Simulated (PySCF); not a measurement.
# How long does CAM-B3LYP take for EuI2?

EuI2 has 3 atoms, and is taken here as neutral and with spin multiplicity 1. A run at the CAM-B3LYP level (83 basis functions) took 6.4 s in PySCF, on 2 threads of an Arm Neoverse V1, building on an earlier run. Every run below took under ten seconds.

Neighbour distances: Eu–I 3.01 Å. Single points with forces, computed with PySCF 2.14.0. Settings: Eu lcecp-0-SVP with ECP53, I def2-SVP with ECP28 (83 functions); density fitting; 7 f electrons in the core, outside the multiplicity; started from an earlier run. Each one ran with 2 threads of an Arm Neoverse V1.
- HF: 3.4 s; energy −622.49808 hartree, HOMO–LUMO gap 8.90 eV, dipole 0.52 D
- CAM-B3LYP: 6.4 s; energy −624.91360 hartree, HOMO–LUMO gap 6.36 eV, dipole 0.48 D

No cost ratio is given, because of a start from an earlier run.

The CAM-B3LYP run was launched with `OMP_NUM_THREADS=2 python run.py`.

Each time is the wall time of a single run on a host shared with other jobs, which makes it rough. The results hold for the settings shown, and need not be converged.
